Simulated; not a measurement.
What PBE and PBE0 cost for Ga2O3

Ga2O3 has 5 atoms, and is taken here as neutral and with spin multiplicity 3, which need not be its ground state. A run at the PBE0-D4/def2-TZVPD level (228 basis functions) needed 20 s, on 4 threads of an Arm Neoverse V2.

Neighbour distances: Ga–Ga 2.60 Å, Ga–O 1.70 to 1.91 Å. Single points, run with an electronic-structure code. Settings: def2-TZVPD (228 functions); unrestricted; no search from other starts. Hardware for each run: 4 threads of an Arm Neoverse V2.

Method     Energy (hartree)  Wall time  Notes
PBE-D4     −4074.67303       6.5 s      started from an earlier run
r²SCAN-D4  −4075.35003       24 s       started from an earlier run
PBE0-D4    −4074.72352       20 s

No ratio to PBE-D4 is drawn for r²SCAN-D4 or PBE0-D4, because of different settings or a start from an earlier run.

The PBE0-D4 run was launched with:
    dft run in.yaml --threads 4 --pin off --events-out ev --progress --plain --max-ram 4787MiB

Times are wall-clock times, each measured once on a shared host, where other jobs can slow it. The program was a development build of December 2026, and later builds may differ in speed. Results belong to these settings; their convergence is not shown here.
